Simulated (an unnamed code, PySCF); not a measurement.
# TiN3H6F: results and run times by method

TiN3H6F (SMILES [NH2][Ti]([NH2])([NH2])[F]) has 11 atoms, and is taken here as neutral and with spin multiplicity 1. A run at the CCSD(T)/def2-TZVPP level (272 basis functions) took 7.9 min in the unnamed code, on 4 threads of an Arm Neoverse V1.

Neighbour distances: Ti–F 1.78 Å, Ti–N 1.88 Å, N–H 1.01 Å. Single points, run with the unnamed code. Each one ran with 4 threads of an Arm Neoverse V1.

| Method | Basis | Energy (hartree) | Correlation energy (hartree) | HOMO–LUMO gap (eV) | Dipole (D) | Wall time | Notes |
| --- | --- | --- | --- | --- | --- | --- | --- |
| LDA | def2-TZVPP (272 functions) | −1113.46293 | – | 3.81 | – | 1.7 s |  |
| revPBE-D4 | def2-TZVPP (272 functions) | −1117.33240 | – | 3.85 | – | 2.9 s |  |
| B97M-V | def2-TZVPP (272 functions) | −1117.20600 | – | 4.28 | – | 13 s |  |
| r²SCAN-D4 | def2-TZVPP (272 functions) | −1117.33342 | – | 4.23 | 2.09 | 6.5 s | also forces |
| HSE06-D4 | def2-TZVPP (272 functions) | −1116.97170 | – | 5.44 | – | 4.5 s |  |
| LC-ωPBE | def2-TZVPP (272 functions) | −1117.13747 | – | 11.35 | – | 3.7 s |  |
| PBE0-D4 | def2-TZVPP (272 functions) | −1116.99305 | – | 6.23 | – | 4.2 s |  |
| PBE-QIDH | def2-TZVPP (272 functions) | −1116.83514 | – | – | – | 8.5 s | 9 frozen orbitals |
| MP2 | def2-QZVPP (501 functions) | −1116.44196 | −1.44889 | – | – | 29 s | 9 frozen orbitals |
| RPA@PBE | def2-TZVPP (272 functions) | −1116.94194 | −2.09024 | – | – | 9.0 s | 9 frozen orbitals |
| CCSD(T) | def2-TZVPP (272 functions) | −1116.38698 | −1.42197 | – | – | 7.9 min | 9 frozen orbitals |

On like hardware and at like settings, PBE-QIDH/def2-TZVPP took about 5.0 times as long as LDA/def2-TZVPP, RPA@PBE/def2-TZVPP about 5.3 times and CCSD(T)/def2-TZVPP about 280 times. No ratio to LDA/def2-TZVPP is drawn for r²SCAN-D4/def2-TZVPP or MP2/def2-QZVPP, since the runs differ in settings.

Neighbour distances: Ti–F 1.78 Å, Ti–N 1.88 Å, N–H 1.01 Å. Single points, run with PySCF 2.14.0. Settings: density fitting. Each run used 2 threads of an Arm Neoverse V2.

| Method | Basis | Energy (hartree) | Correlation energy (hartree) | HOMO–LUMO gap (eV) | Dipole (D) | Notes |
| --- | --- | --- | --- | --- | --- | --- |
| PBE-D4 | def2-TZVPP (272 functions) | −1116.98936 | – | 3.84 | 2.05 |  |
| r²SCAN-D4 | def2-TZVPP (272 functions) | −1117.33363 | – | 4.22 | 2.08 |  |
| ωB97M-V | def2-TZVPP (272 functions) | −1117.32075 | – | 10.72 | 2.07 |  |
| PBE-QIDH | def2-TZVPP (272 functions) | −1116.83507 | – | – | – | 9 frozen orbitals |
| MP2 | def2-TZVPP (272 functions) | −1116.30712 | −1.34218 | – | – | 9 frozen orbitals |
| CCSD(T) | def2-SVP (117 functions) | −1115.59369 | −1.08908 | – | – | 9 frozen orbitals |

The CCSD(T)/def2-TZVPP run was launched with `dft run in.yaml --threads 4 --pin off --events-out ev --progress --plain --max-ram 10444MiB`.

Each time is the wall time of a single run on a host shared with other jobs, which makes it rough. The times of the unnamed code are those of a development build of December 2026. Unless noted, its times include a search for a lower state from other starts. The results hold for the settings shown, and need not be converged.
